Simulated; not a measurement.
The cost of calculations on SbH2

SbH2 has 3 atoms, and is taken here with a charge of +1 and with spin multiplicity 5, which need not be its ground state. A run at the full CI/def2-SVP level (36 basis functions) took 17 s, on 1 thread of an Intel Xeon 6975P-C (Granite Rapids). Every run below took under a minute.

Neighbour distances: Sb–H 1.69 Å. Single points, computed with an electronic-structure code. Settings: core potential.

Method               Basis                     Energy (hartree)  Correlation energy (hartree)  Wall time  Hardware                                       Notes
PBE                  def2-TZVP (62 functions)  −240.79538        –                             1.0 s      1 thread, AMD EPYC 7R13 (Zen 3)                unrestricted
revPBE               def2-TZVP (62 functions)  −240.85716        –                             0.81 s     1 thread, AMD EPYC 7R13 (Zen 3)                unrestricted
r²SCAN               def2-TZVP (62 functions)  −240.89884        –                             1.9 s      1 thread, AMD EPYC 7R13 (Zen 3)                unrestricted
HF                   def2-TZVP (62 functions)  −239.84478        –                             0.38 s     1 thread, AMD EPYC 7R13 (Zen 3)                unrestricted
B3LYP                def2-TZVP (62 functions)  −240.88090        –                             1.0 s      1 thread, AMD EPYC 7R13 (Zen 3)                unrestricted
PBE0                 def2-TZVP (62 functions)  −240.80903        –                             0.86 s     1 thread, AMD EPYC 7R13 (Zen 3)                unrestricted
ωB97M-V              def2-TZVP (62 functions)  −240.74577        –                             4.7 s      1 thread, AMD EPYC 7R13 (Zen 3)                unrestricted
B2PLYP               def2-TZVP (62 functions)  −240.51658        –                             1.6 s      1 thread, AMD EPYC 7R13 (Zen 3)                9 frozen orbitals; unrestricted
MP2                  def2-SVP (36 functions)   −239.90370        −0.07018                      0.24 s     1 thread, Intel Xeon 6975P-C (Granite Rapids)  4 frozen orbitals; unrestricted
RPA@PBE              def2-TZVP (62 functions)  −239.99281        −0.16305                      1.7 s      1 thread, AMD EPYC 7R13 (Zen 3)                9 frozen orbitals; unrestricted
FIC-NEVPT4(SD)(4,7)  def2-SVP (36 functions)   −239.89895        –                             1.5 s      1 thread, Arm Neoverse V2                      frozen core; restricted open-shell; no search from other starts
CCSD(T)              def2-TZVP (62 functions)  −239.92806        −0.08328                      1.9 s      1 thread, AMD EPYC 7R13 (Zen 3)                9 frozen orbitals; unrestricted
CCSDT(Q)             def2-TZVP (62 functions)  −239.92879        −0.08401                      16 s       1 thread, AMD EPYC 7R13 (Zen 3)                9 frozen orbitals; unrestricted
full CI              def2-SVP (36 functions)   −239.90176        –                             17 s       1 thread, Intel Xeon 6975P-C (Granite Rapids)  9 frozen orbitals; restricted open-shell

No ratio to PBE/def2-TZVP is drawn for the higher levels, because of different hardware or settings or searches for a lower state. CCSDT(Q)/def2-TZVP lies 0.73 millihartree below CCSD(T)/def2-TZVP. A busy host probably lengthened the run of ωB97M-V/def2-TZVP.

The full CI/def2-SVP run was launched with:
    dft run in.yaml --threads 1 --pin off --events-out ev --progress --plain --max-ram 2393MiB

Times are wall-clock times, each measured once on a shared host, where other jobs can slow it. The program was a development build of December 2026, and later builds may differ in speed. Unless noted, its times include a search for a lower state from other starts. Results belong to these settings; their convergence is not shown here.
